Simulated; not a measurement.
# SiPNH6S: results and run times by method

SiPNH6S has 10 atoms, and is taken here as neutral and with spin multiplicity 1. A geometry optimisation at the B3LYP/def2-SVP level (98 basis functions) took 70 s, on 2 threads of an Arm Neoverse V2.

Neighbour distances at the start include: P–S 2.17 Å, Si–P 2.72 Å, P–N 1.67 Å, Si–N 1.64 Å. Geometry optimisations, run with an electronic-structure code. Settings: def2-SVP (98 functions). Each run used 2 threads of an Arm Neoverse V2.

| Method | Energy (hartree) | Dipole (D) | Wall time |
| --- | --- | --- | --- |
| PBE-D4 | −1086.51235 | 1.63 | 44 s |
| B3LYP | −1087.11744 | 1.66 | 70 s |

No cost ratio is given, since the runs differ in settings.

The B3LYP run was launched with `dft run input.yaml --threads 2 --pin off --max-ram 3072MiB --backend cpu --events-out ev --progress --plain --runs-dir out`.

Times are wall-clock times, each measured once on a host shared with other jobs, which makes it rough. The times of the program are those of a development build of December 2026. Unless noted, its times include a search for a lower state from other starts. Results belong to these settings; their convergence is not shown here.
